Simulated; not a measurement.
C8H11BF4S at 3 levels of theory: results, times and hardware

C8H11BF4S has 25 atoms, and is taken here with a charge of +1 and with spin multiplicity 2. A run at the PBE0-D4/def2-SVP level (255 basis functions) needed 42 s, on 4 threads of an Arm Neoverse V1. Every run below took under a minute.

Neighbour distances: C–S 1.80 to 1.82 Å, B–F 1.38 to 1.46 Å, C–C 1.40 to 1.41 Å, C–H 1.10 to 1.11 Å. No bond of normal length joins C8H11S and BF4, which come within 2.12 Å. Single points, computed with an electronic-structure code. Settings: def2-SVP (255 functions); unrestricted; no search from other starts. Hardware for each run: 4 threads of an Arm Neoverse V1.

Method     Energy (hartree)  Wall time  Notes
PBE-D4     −1132.08395       23 s       started from an earlier run
revPBE-D4  −1132.82828       20 s       started from an earlier run
PBE0-D4    −1132.13474       42 s

No ratio to PBE-D4 is drawn for PBE0-D4, since the runs differ in settings.

The PBE0-D4 run was launched with:
    dft run in.yaml --threads 4 --pin off --events-out ev --progress --plain --max-ram 6963MiB

Each time is the wall time of a single run on a host shared with other jobs, which makes it rough. The times of the program are those of a development build of December 2026. The results hold for the settings shown, and need not be converged.
